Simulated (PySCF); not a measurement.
# The cost of calculations on C2N2Pm

C2N2Pm has 5 atoms, and is taken here with a charge of +1 and with spin multiplicity 1. A run at the CAM-B3LYP level (89 basis functions) took 6.0 s in PySCF, on 2 threads of an Arm Neoverse V2, building on an earlier run.

Neighbour distances: Pm–C 2.31 Å, C–N 1.17 Å. Single points with forces, computed with PySCF 2.14.0. Settings: Pm lcecp-1-SVP with ECP50, C def2-SVP, N def2-SVP (89 functions); density fitting; 4 f electrons in the core, outside the multiplicity; started from an earlier run. Each one ran with 2 threads of an Arm Neoverse V2.

| Method | Energy (hartree) | HOMO–LUMO gap (eV) | Wall time |
| --- | --- | --- | --- |
| BP86 | −219.43921 | 3.33 | 3.7 s |
| CAM-B3LYP | −219.24529 | 7.64 | 6.0 s |

No ratio is drawn from the two times, because of a start from an earlier run.

The CAM-B3LYP run was launched with `OMP_NUM_THREADS=2 python run.py`.

Times are wall-clock times, each measured once on a host shared with other jobs, which makes it rough. Results belong to these settings; their convergence is not shown here.
